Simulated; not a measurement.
# Timings for YPb2: PBE and r²SCAN

The system is a crystal of composition YPb2. A relaxation of cell and atoms at the r²SCAN level (3 atoms, 4×4×4 k mesh) took 20 s, on 1 thread of a virtual AMD Turin (Zen 5).

Starting cell: 3 atoms, space group Fm-3m, edges of 4.887 Å, angles of 60°, 27.51 Å³ per atom. Relaxations of cell and atoms, run with an electronic-structure code. Settings: a 4×4×4 k mesh; no spin polarisation.
- PBE (plane waves to 420 eV with PAW): 7.9 s on 1 thread of an Arm Neoverse V1; relaxed volume 34.09 Å³/atom, no gap
- r²SCAN (plane waves to 500 eV with PAW): 20 s on 1 thread of a virtual AMD Turin (Zen 5); relaxed volume 33.39 Å³/atom, no gap

No cost ratio is given, since the runs differ in hardware and settings.

The r²SCAN run was launched with `dft run input.yaml --threads 1 --pin off --max-ram 3072MiB --backend cpu --events-out ev --progress --plain --runs-dir out`.

Each time is the wall time of a single run on a shared host, where other jobs can slow it. The program was a development build of December 2026, and later builds may differ in speed. The results hold for the settings shown, and need not be converged.
